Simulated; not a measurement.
# How long does RPA@PBE take for C10H15F3Ti?

C10H15F3Ti has 29 atoms, and is taken here as neutral and with spin multiplicity 1. A run at the RPA@PBE/def2-SVP level (288 basis functions) needed 30 s, on 4 threads of an Arm Neoverse V1, building on an earlier run. Every run below took under a minute.

Neighbour distances: Ti–F 1.78 to 1.79 Å, Ti–C 2.35 to 2.38 Å, C–C 1.43 to 1.50 Å, C–H 1.11 Å. Single points, computed with an electronic-structure code. Settings: no search from other starts. Each one ran with 4 threads of an Arm Neoverse V1.

| Method | Basis | Energy (hartree) | Correlation energy (hartree) | HOMO–LUMO gap (eV) | Dipole (D) | Wall time | Notes |
| --- | --- | --- | --- | --- | --- | --- | --- |
| PBE-D4 | def2-SVP (288 functions) | −1537.77076 | – | 3.27 | 3.57 | 13 s | started from an earlier run; also forces |
| r²SCAN-D4 | def2-SVP (288 functions) | −1538.39167 | – | 3.48 | – | 21 s | started from an earlier run |
| HF | 6-31G (174 functions) | −1534.08973 | – | 11.58 | – | 6.0 s |  |
| B3LYP-D4 | 6-31G (174 functions) | −1539.23805 | – | 4.77 | – | 10 s |  |
| PBE0-D4 | def2-SVP (288 functions) | −1537.82491 | – | 5.28 | – | 23 s | started from an earlier run |
| MP2 | def2-SVP (288 functions) | −1536.02343 | −2.29936 | – | – | 22 s | 18 frozen orbitals; started from an earlier run |
| RPA@PBE | def2-SVP (288 functions) | −1537.11857 | −3.56511 | – | – | 30 s | 18 frozen orbitals; started from an earlier run |

At the same numerical settings on the same kind of machine, B3LYP-D4/6-31G took about 1.7 times as long as HF/6-31G. No ratio to HF/6-31G is drawn for PBE0-D4/def2-SVP, MP2/def2-SVP or RPA@PBE/def2-SVP, since the runs differ in settings.

The RPA@PBE/def2-SVP run was launched with `dft run in.yaml --threads 4 --pin off --events-out ev --progress --plain --max-ram 6963MiB`.

Times are wall-clock times, each measured once on a host shared with other jobs, which makes it rough. The times of the program are those of a development build of December 2026. Results belong to these settings; their convergence is not shown here.
